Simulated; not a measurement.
Timings for CH2ClGaS: CAM-B3LYP and B3LYP5

CH2ClGaS has 6 atoms, and is taken here as neutral and with spin multiplicity 3, which need not be its ground state. A run at the B3LYP5/ANO-RCC-VTZP level (169 basis functions) finished in 4.4 min, on 2 threads of an Intel Xeon Platinum 8223CL. Every run below took under five minutes.

Neighbour distances: Ga–Cl 2.27 Å, C–S 1.60 Å, C–H 1.09 Å. No bond of normal length joins GaCl and CH2S, which come within 2.51 Å. Single point with forces, run with an electronic-structure code. Settings: ANO-RCC-VTZP (169 functions); unrestricted. B3LYP5 took 4.4 min on 2 threads of an Intel Xeon Platinum 8223CL. Result: energy −2843.95554 hartree, dipole 2.18 D.

Another geometry was used too. Neighbour distances: Ga–Cl 2.27 Å, C–S 1.60 Å, C–H 1.10 to 1.11 Å. No bond of normal length joins GaCl and CH2S, which come within 2.48 Å. The geometry need not be a minimum. Single point, computed with an electronic-structure code. Settings: ANO-RCC-VTZP (169 functions); unrestricted; no search from other starts. CAM-B3LYP-D3(BJ) took 14 s on 2 threads of an Intel Xeon Platinum 8223CL. Result: energy −2844.28293 hartree.

The B3LYP5 run was launched with:
    dft run in.yaml --threads 2 --pin off --events-out ev --progress --plain --max-ram 4352MiB

Each time is the wall time of a single run on a shared host, where other jobs can slow it. The program was a development build of December 2026, and later builds may differ in speed. Unless noted, its times include a search for a lower state from other starts. Results belong to these settings; their convergence is not shown here.
